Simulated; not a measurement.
# CH4OSn: results and run times by method

CH4OSn has 7 atoms, and is taken here as neutral and with spin multiplicity 1. A run at the CCSD(T)/def2-TZVPP level (168 basis functions) took 41 s, on 2 threads of an Arm Neoverse V2.

Neighbour distances: Sn–C 2.23 Å, C–O 1.30 Å, Sn–H 1.71 to 1.72 Å, O–H 0.97 Å. Single points, run with an electronic-structure code. Settings: def2-TZVPP (168 functions); core potential. Each run used 2 threads of an Arm Neoverse V2.

| Method | Energy (hartree) | Correlation energy (hartree) | HOMO–LUMO gap (eV) | Wall time | Notes |
| --- | --- | --- | --- | --- | --- |
| PBE-D4 | −329.80468 | – | – | 1.3 s |  |
| r²SCAN-D4 | −329.95517 | – | – | 2.5 s |  |
| B3LYP-D4 | −330.02505 | – | – | 1.9 s |  |
| PBE0-D4 | −329.81435 | – | 3.87 | 1.8 s |  |
| ωB97M-V | −329.84450 | – | – | 6.5 s |  |
| CCSD(T) | −329.08239 | −0.76311 | – | 41 s | 6 frozen orbitals |

With matching settings and hardware, r²SCAN-D4 took about 1.9 times as long as PBE-D4, ωB97M-V about 5.0 times and CCSD(T) about 31 times.

The CCSD(T) run was launched with `dft run in.yaml --threads 2 --pin off --events-out ev --progress --plain --max-ram 4352MiB`.

Each time is the wall time of a single run on a host shared with other jobs, which makes it rough. The times of the program are those of a development build of December 2026. Unless noted, its times include a search for a lower state from other starts. Results belong to these settings; their convergence is not shown here.
